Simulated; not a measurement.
# GeSiH2Br2 at 2 levels of theory: results, times and hardware

GeSiH2Br2 (SMILES [SiH-]1[Br+][GeH-][Br+]1) has 6 atoms, and is taken here as neutral and with spin multiplicity 1. A run at the r²SCAN-D4/def2-SVP level (124 basis functions) finished in 3.3 s, on 2 threads of an Arm Neoverse V1. Every run below took under ten seconds.

Neighbour distances: Ge–Br 2.56 Å, Si–Br 2.61 Å, Ge–H 1.68 Å, Si–H 1.48 Å. Single points, run with an electronic-structure code. Each run used 2 threads of an Arm Neoverse V1.
- r²SCAN-D4 (def2-SVP, 124 functions; no search from other starts): 3.3 s; energy −7515.01253 hartree
- HF (STO-3G, 65 functions): 0.56 s; energy −7427.86120 hartree

No ratio is drawn from the two times, since the runs differ in settings.

The r²SCAN-D4/def2-SVP run was launched with `dft run input.yaml --threads 2 --pin off --max-ram 4350MiB --events-out events.jsonl --progress --plain --runs-dir runs`.

Each time is the wall time of a single run on a host shared with other jobs, which makes it rough. The program was a development build of December 2026, and later builds may differ in speed. Unless noted, its times include a search for a lower state from other starts. The results hold for the settings shown, and need not be converged.
